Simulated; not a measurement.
# C4H8ClFGe: results and run times by method

C4H8ClFGe (SMILES FC1C[CH2][GeH2][CH]1Cl) has 15 atoms, and is taken here as neutral and with spin multiplicity 1. A run at the CCSD(T)/def2-SVP level (160 basis functions) took 68 s, on 4 threads of an Arm Neoverse V1. Every run below took under five minutes.

Neighbour distances include: Ge–C 1.99 to 2.01 Å, C–Cl 1.81 Å, C–F 1.40 Å, C–C 1.53 to 1.54 Å. Single points, computed with an electronic-structure code. Each one ran with 4 threads of an Arm Neoverse V1.
- MP2 (def2-TZVPP, 357 functions; 19 frozen orbitals): 15 s; energy −2791.91629 hartree, correlation energy −1.37622 hartree
- CCSD(T) (def2-SVP, 160 functions; 19 frozen orbitals): 68 s; energy −2791.02118 hartree, correlation energy −1.19837 hartree

No ratio is drawn from the two times, since the runs differ in settings.

Another geometry was used too. Neighbour distances include: Ge–C 1.98 to 1.99 Å, C–Cl 1.77 Å, C–F 1.39 Å, C–C 1.52 to 1.53 Å. Single point, computed with an electronic-structure code. Settings: def2-SVP (160 functions); no search from other starts. r²SCAN-D4 took 3.3 s on 4 threads of an Arm Neoverse V1. Result: energy −2793.51617 hartree.

The CCSD(T)/def2-SVP run was launched with `dft run input.yaml --threads 4 --pin off --max-ram 7830MiB --events-out events.jsonl --progress --plain --runs-dir runs`.

Times are wall-clock times, each measured once on a host shared with other jobs, which makes it rough. The program was a development build of December 2026, and later builds may differ in speed. Unless noted, its times include a search for a lower state from other starts. The results hold for the settings shown, and need not be converged.
